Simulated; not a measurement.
# Timings for Y3Sc13O24: PBEsol and HSE06

The system is a periodic cell of composition Y3Sc13O24. A run at the HSE06 level (80 atoms, 1×1×1 k mesh) finished in 18 s, on one NVIDIA GB200 GPU and 8 threads of an Arm Neoverse V2.

Cell: 80 atoms, space group P1, edges of 9.934 Å, angles of 90°, 12.25 Å³ per atom. Single point with forces, populations and analysis of states, run with an electronic-structure code. Settings: plane waves to 420 eV with PAW; a 1×1×1 k mesh; no spin polarisation. HSE06 took 18 s on one NVIDIA GB200 GPU and 8 threads of an Arm Neoverse V2. Result: gap 5.84 eV, largest force 0.081 eV/Å.

Starting cell: 80 atoms, space group P1, edges of 9.932 Å, angles of 90°, 12.25 Å³ per atom. Relaxation of the atoms and part of the cell, run with an electronic-structure code. Further output: populations. Settings: plane waves to 420 eV with PAW; a 1×1×1 shifted k mesh; no spin polarisation; symmetry off. PBEsol took 6.3 s on one NVIDIA GB200 GPU and 8 threads of an Arm Neoverse V2. Result: relaxed volume 12.25 Å³/atom, gap 4.29 eV.

The HSE06 run was launched with `dft run in.yaml --threads 8 --pin off --max-ram 118750MiB --runs-dir r --events-out ev --progress --plain --backend cuda --devices 0, --max-vram 170GiB`.

Each time is the wall time of a single run on a host shared with other jobs, which makes it rough. Other jobs may have used the GPU too. The times of the program are those of a development build of December 2026. Gaps are read on the k mesh, which can miss the band edges. The results hold for the settings shown, and need not be converged.
